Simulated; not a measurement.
# What HF and r²SCAN cost for CH6AlGaSn

CH6AlGaSn has 10 atoms, and is taken here as neutral and with spin multiplicity 1. A run at the r²SCAN-D4/def2-SVP level (120 basis functions) needed 3.6 s, on 2 threads of an Arm Neoverse V1. Every run below took under ten seconds.

Neighbour distances include: Al–Sn 2.93 Å, Sn–C 2.28 Å, Ga–Al 2.65 Å, Al–C 1.98 Å. No bond of normal length joins CH4AlGaSn, H and H, which come within 2.18 Å. Single points, computed with an electronic-structure code. Each one ran with 2 threads of an Arm Neoverse V1.
- r²SCAN-D4 (def2-SVP, 120 functions; no search from other starts; core potential): 3.6 s; energy −2422.89181 hartree
- HF (STO-3G, 65 functions): 4.8 s; energy −8143.80181 hartree

No ratio is drawn from the two times, since the runs differ in settings.

The r²SCAN-D4/def2-SVP run was launched with `dft run input.yaml --threads 2 --pin off --max-ram 4350MiB --events-out events.jsonl --progress --plain --runs-dir runs`.

Each time is the wall time of a single run on a host shared with other jobs, which makes it rough. The program was a development build of December 2026, and later builds may differ in speed. Unless noted, its times include a search for a lower state from other starts. Results belong to these settings; their convergence is not shown here.
